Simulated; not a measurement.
# Timings for PtSe: LDA, HSE06 and more

The system is a crystal of composition PtSe. A relaxation of cell and atoms at the HSE06 level (2 atoms, 4×4×4 k mesh) took 32 s, on one NVIDIA H100 GPU and 2 threads of an AMD EPYC 7R13 (Zen 3).

Starting cell: 2 atoms, space group Pm-3m, edges of 3.331 Å, angles of 90°, 18.49 Å³ per atom. Relaxations of cell and atoms, run with an electronic-structure code. Settings: plane waves to 420 eV with PAW; no spin polarisation.

| Method | k mesh | Relaxed volume (Å³/atom) | Gap (eV) | Wall time | Hardware | Notes |
| --- | --- | --- | --- | --- | --- | --- |
| LDA | 8×8×8 | 16.11 | none | 3.8 s | 2 threads, Intel Xeon at 2.8 GHz (Skylake/Cascade Lake) |  |
| HF | 4×4×4 | 17.72 | none | 2.4 min | 1 × NVIDIA H100 + 2 threads, AMD EPYC 7R13 (Zen 3) |  |
| HSE06 | 4×4×4 | 16.65 | none | 32 s | 1 × NVIDIA H100 + 2 threads, AMD EPYC 7R13 (Zen 3) | also fields on a grid |
| PBE0 | 4×4×4 | 16.65 | none | 44 s | 1 × NVIDIA H100 + 2 threads, AMD EPYC 7R13 (Zen 3) | also fields on a grid |
| PBEsol0 | 4×4×4 | 16.20 | none | 35 s | 1 × NVIDIA H100 + 2 threads, AMD EPYC 7R13 (Zen 3) |  |

No ratio to LDA is drawn for HSE06, PBE0 or PBEsol0, since the runs differ in hardware and settings.

Starting cell: 2 atoms, space group P4/mmm, edges of 3.187, 3.187 and 3.323 Å, angles of 90°, 16.88 Å³ per atom. Relaxation of cell and atoms, computed with an electronic-structure code. Settings: plane waves to 500 eV with PAW; a 6×6×6 k mesh; no spin polarisation. r²SCAN took 8.1 s on 1 thread of an Intel Xeon 6975P-C (Granite Rapids). Result: relaxed volume 16.91 Å³/atom, no gap.

The r²SCAN run was launched with `dft run input.yaml --threads 1 --pin off --max-ram 2560MiB --backend cpu --events-out ev --progress --plain --runs-dir out`.

Each time is the wall time of a single run on a host shared with other jobs, which makes it rough. Other jobs may have used the GPU too. The program was a development build of December 2026, and later builds may differ in speed. The 4×4×4 mesh is coarse, and a denser one would cost more. The results hold for the settings shown, and need not be converged.
